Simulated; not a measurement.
Timings for C9H12: PBE, MP2 and more

C9H12 (SMILES CCc1ccc(C)cc1) has 21 atoms, and is taken here as neutral and with spin multiplicity 1. A run at the MP2/cc-pVTZ level (429 basis functions) finished in 6.7 s, on 4 threads of an AMD EPYC 9R45 (Zen 5). Every run below took under a minute.

Neighbour distances: C–C 1.39 to 1.53 Å, C–H 1.08 to 1.09 Å. Single points, computed with an electronic-structure code. Hardware for each run: 4 threads of an AMD EPYC 9R45 (Zen 5).

Method     Basis                    Energy (hartree)  Dipole (D)  Wall time  Notes
PBE-D4     def2-TZVPP               −349.86087        0.02        3.0 s      also forces
r²SCAN-D4  def2-TZVPP               −350.11249        0.03        4.8 s      also forces
B3LYP-D4   def2-TZVPP               −350.36492        0.02        5.2 s      also forces
PBE0-D4    def2-TZVPP               −349.90793        0.02        5.0 s      also forces
ωB97M-V    def2-TZVPP               −350.15127        0.03        11 s       also forces
B2PLYP     def2-TZVPP               −349.99589        –           8.2 s
MP2        cc-pVTZ (429 functions)  −349.40551        –           6.7 s

At the same numerical settings on the same kind of machine, r²SCAN-D4/def2-TZVPP took about 1.6 times as long as PBE-D4/def2-TZVPP, and ωB97M-V/def2-TZVPP about 3.7 times. No ratio to PBE-D4/def2-TZVPP is drawn for B2PLYP/def2-TZVPP or MP2/cc-pVTZ, since the runs differ in settings.

The MP2/cc-pVTZ run was launched with:
    dft run input.yaml --threads 4 --pin off --max-ram 11264MiB --backend cpu --events-out ev --progress --plain --runs-dir out

Each time is the wall time of a single run on a host shared with other jobs, which makes it rough. The program was a development build of December 2026, and later builds may differ in speed. Unless noted, its times include a search for a lower state from other starts. Results belong to these settings; their convergence is not shown here.
